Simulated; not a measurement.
What PBE and CCSD(T) cost for AlH2Br

AlH2Br has 4 atoms, and is taken here as neutral and with spin multiplicity 1. A run at the CCSD(T)/def2-TZVPP level (118 basis functions) took 3.3 s, on 2 threads of an Intel Xeon Platinum 8559C (Emerald Rapids). Every run below took under ten seconds.

Neighbour distances: Br–H 1.46 Å, Al–H 1.65 Å. No bond of normal length joins AlH and HBr, which come within 2.50 Å. Single points, computed with an electronic-structure code. Hardware for each run: 2 threads of an Intel Xeon Platinum 8559C (Emerald Rapids).

Method     Basis                       Energy (hartree)  Correlation energy (hartree)  HOMO–LUMO gap (eV)  Wall time  Notes
LDA        def2-TZVPP (118 functions)  −2813.10471       –                             –                   0.30 s
PBE-D4     def2-TZVPP (118 functions)  −2817.21657       –                             –                   0.60 s
B97M-V     def2-TZVPP (118 functions)  −2817.22254       –                             –                   1.6 s
r²SCAN-D4  def2-TZVPP (118 functions)  −2817.69030       –                             –                   0.90 s
HF         STO-3G (29 functions)       −2784.73329       –                             –                   0.10 s
B3LYP-D4   def2-TZVPP (118 functions)  −2817.80376       –                             –                   0.80 s
PBE0-D4    def2-TZVPP (118 functions)  −2817.32707       –                             4.15                0.80 s
ωB97M-V    def2-TZVPP (118 functions)  −2817.57402       –                             –                   1.8 s
PBE-QIDH   def2-TZVPP (118 functions)  −2816.92337       –                             –                   1.1 s      14 frozen orbitals
MP2        def2-QZVPP (219 functions)  −2816.19288       −0.68006                      –                   3.3 s      14 frozen orbitals
RPA@PBE    def2-TZVPP (118 functions)  −2816.02444       −0.59514                      –                   1.0 s      14 frozen orbitals
CCSD(T)    def2-TZVPP (118 functions)  −2815.85257       −0.39603                      –                   3.3 s      14 frozen orbitals

On like hardware and at like settings, PBE-QIDH/def2-TZVPP took about 0.64 times as long as B97M-V/def2-TZVPP, RPA@PBE/def2-TZVPP about 0.61 times and CCSD(T)/def2-TZVPP about 2.0 times. A ratio under one can come from fewer iterations or a quieter host. No ratio to B97M-V/def2-TZVPP is drawn for B3LYP-D4/def2-TZVPP, PBE0-D4/def2-TZVPP or MP2/def2-QZVPP, because of different settings or a very short run.

The CCSD(T)/def2-TZVPP run was launched with:
    dft run in.yaml --threads 2 --pin off --events-out ev --progress --plain --max-ram 4352MiB

Each time is the wall time of a single run on a shared host, where other jobs can slow it. The program was a development build of December 2026, and later builds may differ in speed. Unless noted, its times include a search for a lower state from other starts. The results hold for the settings shown, and need not be converged.
